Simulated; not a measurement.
# How long does RPA@PBE take for PtTe2?

PtTe2 has 3 atoms, and is taken here with a charge of −1 and with spin multiplicity 2. A run at the RPA@PBE/def2-TZVPD level (161 basis functions) finished in 7.5 s, on 4 threads of an Arm Neoverse V2, building on an earlier run. Every run below took under a minute.

Neighbour distances: Pt–Te 2.43 to 2.44 Å. Single points, computed with an electronic-structure code. Settings: def2-TZVPD (161 functions); unrestricted; no search from other starts; core potential; started from an earlier run. Hardware for each run: 4 threads of an Arm Neoverse V2.

| Method | Energy (hartree) | Correlation energy (hartree) | Wall time | Notes |
| --- | --- | --- | --- | --- |
| LDA | −654.64435 | – | 1.8 s |  |
| BLYP-D4 | −655.46468 | – | 3.9 s |  |
| r²SCAN-D4 | −655.82724 | – | 10 s |  |
| B3LYP-D4 | −655.78243 | – | 12 s |  |
| BHLYP-D4 | −655.28031 | – | 13 s |  |
| PBE0-D4 | −655.56875 | – | 11 s |  |
| MP2 | −653.90278 | −1.34473 | 14 s | 8 frozen orbitals |
| RPA@PBE | −654.23944 | −1.77530 | 7.5 s | 8 frozen orbitals |

No ratio to LDA is drawn for the higher levels, because of a start from an earlier run. ⟨S²⟩ of the unrestricted determinant reaches 1.75, against 0.75 for a pure spin state.

The RPA@PBE run was launched with `dft run in.yaml --threads 4 --pin off --events-out ev --progress --plain --max-ram 3916MiB`.

Each time is the wall time of a single run on a host shared with other jobs, which makes it rough. The program was a development build of December 2026, and later builds may differ in speed. The results hold for the settings shown, and need not be converged.
